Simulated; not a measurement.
How long does r²SCAN take for LaTiF5?

The system is a crystal of composition LaTiF5. A run at the r²SCAN level (7 atoms, 10×10×6 k mesh) took 2.2 min, on 1 thread of an Intel Xeon Platinum 8259CL (Cascade Lake).

Cell: 7 atoms, space group P4/mmm, edges of 3.758, 3.758 and 6.070 Å, angles of 90°, 12.25 Å³ per atom. Single points with forces, stress and populations, computed with an electronic-structure code. Settings: spin-polarised. Each run used 1 thread of an Intel Xeon Platinum 8259CL (Cascade Lake).

Method  Basis        k mesh   Gap (eV)  Pressure (GPa)  Largest force (eV/Å)  Net moment (μB)  Wall time
PBE     PAW, 420 eV  6×6×4    0.30      0.1             0.066                 1.95             24 s
r²SCAN  PAW, 500 eV  10×10×6  0.40      −3.7            0.129                 2.00             2.2 min

No cost ratio is given, since the runs differ in settings.

The r²SCAN run was launched with:
    dft run input.yaml --threads 1 --pin off --max-ram 2560MiB --backend cpu --events-out ev --progress --plain --runs-dir out

Each time is the wall time of a single run on a shared host, where other jobs can slow it. The program was a development build of December 2026, and later builds may differ in speed. With spin, its times can include a search for a lower state. Gaps are read on the k mesh, which can miss the band edges. Some runs may not have reached the lowest state. Results belong to these settings; their convergence is not shown here.
